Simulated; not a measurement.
# How long does PBE0 take for C4H11AlO?

C4H11AlO has 17 atoms, and is taken here as neutral and with spin multiplicity 3, which need not be its ground state. A run at the PBE0-D4/def2-TZVP level (258 basis functions) finished in 13 s, on 4 threads of an Arm Neoverse V2. Every run below took under a minute.

Neighbour distances include: Al–O 1.69 Å, Al–C 1.95 Å, C–O 1.39 Å, C–C 1.52 Å. Single points, run with an electronic-structure code. Settings: def2-TZVP (258 functions); unrestricted; no search from other starts. Each one ran with 4 threads of an Arm Neoverse V2.
- PBE-D4 (started from an earlier run): 6.0 s; energy −476.23946 hartree
- r²SCAN-D4 (started from an earlier run): 13 s; energy −476.50967 hartree
- PBE0-D4: 13 s; energy −476.27447 hartree

No ratio to PBE-D4 is drawn for r²SCAN-D4 or PBE0-D4, because of different settings or a start from an earlier run.

The PBE0-D4 run was launched with `dft run in.yaml --threads 4 --pin off --events-out ev --progress --plain --max-ram 4787MiB`.

Times are wall-clock times, each measured once on a shared host, where other jobs can slow it. The program was a development build of December 2026, and later builds may differ in speed. Results belong to these settings; their convergence is not shown here.
